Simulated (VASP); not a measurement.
# Timings for Ta2NO2: PBE and r²SCAN

The system is a slab of composition Ta2NO2. A run at the r²SCAN level (5 atoms, 15×15×1 k mesh) needed 32 min in VASP, with 1 MPI rank on an AMD EPYC (Zen 5).

Cell: 5 atoms, edges of 3.118, 3.118 and 34.000 Å, angles of 90°, 90° and 120°. Single points with forces and stress, run with VASP 6.6.1. Settings: a 15×15×1 k mesh; no spin polarisation.
- PBE-D3(BJ) (plane waves to 520 eV with PAW (N, O, Ta_pv); also fields on a grid): 2.7 min with 1 MPI rank on an Intel Xeon 6975P-C (Granite Rapids); no gap, largest force 0.053 eV/Å
- r²SCAN (plane waves to 580 eV with PAW (N, O, Ta_pv)): 32 min with 1 MPI rank on an AMD EPYC (Zen 5); no gap, largest force 0.277 eV/Å

No cost ratio is given, since the runs differ in hardware and settings. The time of r²SCAN includes a first step with PBE, which took 5.9 min.

Each step of the r²SCAN run was launched with `mpirun -np 1 vasp_std > vasp.out`.

Times are wall-clock times, each measured once on a shared host, where other jobs can slow it. The results hold for the settings shown, and need not be converged.
